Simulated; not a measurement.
# Timings for Si17N23O: PBEsol and HSE06

The system is a supercell of composition Si17N23O. A run at the HSE06 level (41 atoms, 1×1×1 shifted k mesh) finished in 2.2 min, on 7 threads of an Arm Neoverse V2.

Starting cell: 41 atoms, edges of 7.625, 7.625 and 8.731 Å, angles of 90°, 90° and 120°, 10.72 Å³ per atom. Relaxation of the atoms, run with an electronic-structure code. Further output: populations. Settings: plane waves to 420 eV with PAW; a 1×1×1 shifted k mesh; spin-polarised; symmetry off. PBEsol took 35 s on 7 threads of an Arm Neoverse V2. Result: gap 0.18 eV, net moment 3.00 μB.

Cell: 41 atoms, edges of 7.625, 7.625 and 8.731 Å, angles of 90°, 90° and 120°, 10.72 Å³ per atom. Its atoms' positions may differ from those above. Single point with forces, populations and analysis of states, computed with an electronic-structure code. Settings: plane waves to 420 eV with PAW; a 1×1×1 shifted k mesh; spin-polarised; symmetry off. HSE06 took 2.2 min on 7 threads of an Arm Neoverse V2. Result: gap 1.49 eV, largest force 1.399 eV/Å, net moment 3.00 μB.

At one k point in this cell, the results of HSE06 may be off. The forces show that the atoms are well away from equilibrium.

The HSE06 run was launched with `dft run in.yaml --threads 7 --pin off --max-ram 13300MiB --runs-dir r --events-out ev --progress --plain`.

Each time is the wall time of a single run on a shared host, where other jobs can slow it. The times of the program are those of a development build of December 2026. With spin, its times can include a search for a lower state. Gaps lie between the cell's highest filled and lowest empty level on the k mesh. The 1×1×1 mesh is coarse, and a denser one would cost more. Results belong to these settings; their convergence is not shown here.
